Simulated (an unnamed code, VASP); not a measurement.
# How long does r²SCAN take for Ba2AuIn3?

The system is a crystal of composition Ba2AuIn3. A run at the r²SCAN level (6 atoms, 8×8×6 k mesh) needed 4.5 min in the unnamed code, on 2 threads of an Arm Neoverse N1.

Cell: 6 atoms, space group Cm, edges of 6.533, 6.533 and 8.425 Å, angles of 128.1°, 128.1° and 46.2°, 32.07 Å³ per atom. Single point with forces, stress, Bader charges and fields on a grid, computed with the unnamed code. Settings: plane waves to 500 eV with PAW; an 8×8×6 k mesh; no spin polarisation. r²SCAN took 4.5 min on 2 threads of an Arm Neoverse N1. Result: no gap, pressure −1.1 GPa, largest force 0.086 eV/Å.

Another cell: 12 atoms, space group P1, edges of 12.020, 5.125 and 8.425 Å, angles of 90°, 47.9° and 90°, 32.07 Å³ per atom. Single point with forces, stress and fields on a grid, run with VASP 6.6.1. Settings: plane waves to 520 eV with PAW (Au, Ba_sv, In_d); a 2×3×2 k mesh; no spin polarisation; LDA. Result: no gap, pressure 0.1 GPa, largest force 1.576 eV/Å.

The forces show that the atoms are well away from equilibrium.

The r²SCAN run was launched with `dft run input.yaml --threads 2 --pin off --max-ram 4096MiB --backend cpu --events-out ev --progress --plain --runs-dir out`.

Times are wall-clock times, each measured once on a shared host, where other jobs can slow it. The times of the unnamed code are those of a development build of December 2026. The 2×3×2 mesh is coarse. Results belong to these settings; their convergence is not shown here.
